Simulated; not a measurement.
# How long does CCSD(T) take for C4H5ClN2O?

C4H5ClN2O (SMILES COc1n[nH]cc1Cl) has 13 atoms, and is taken here as neutral and with spin multiplicity 1. A run at the CCSD(T)/def2-SVP level (141 basis functions) took 90 s, on 2 threads of an Intel Xeon at 2.5 GHz (Skylake/Cascade Lake). Every run below took under five minutes.

Neighbour distances include: C–Cl 1.72 Å, C–O 1.34 to 1.42 Å, N–N 1.35 Å, C–N 1.33 to 1.36 Å. Single points, run with an electronic-structure code. Each one ran with 2 threads of an Intel Xeon at 2.5 GHz (Skylake/Cascade Lake).

| Method | Basis | Energy (hartree) | Correlation energy (hartree) | Wall time | Notes |
| --- | --- | --- | --- | --- | --- |
| MP2 | def2-TZVPP (329 functions) | −799.20234 | −1.46754 | 44 s | 12 frozen orbitals |
| CCSD(T) | def2-SVP (141 functions) | −798.44699 | −1.25994 | 90 s | 12 frozen orbitals |

No ratio is drawn from the two times, since the runs differ in settings.

Another geometry was used too. Neighbour distances include: C–Cl 1.71 Å, C–O 1.34 to 1.41 Å, N–N 1.34 Å, C–N 1.32 to 1.35 Å. Single point, computed with an electronic-structure code. Settings: def2-SVP (141 functions); no search from other starts. r²SCAN-D4 took 5.1 s on 2 threads of an Intel Xeon at 2.5 GHz (Skylake/Cascade Lake). Result: energy −799.71540 hartree, HOMO–LUMO gap 5.14 eV.

The CCSD(T)/def2-SVP run was launched with `dft run input.yaml --threads 2 --pin off --max-ram 5220MiB --events-out events.jsonl --progress --plain --runs-dir runs`.

Times are wall-clock times, each measured once on a shared host, where other jobs can slow it. The times of the program are those of a development build of December 2026. Unless noted, its times include a search for a lower state from other starts. The results hold for the settings shown, and need not be converged.
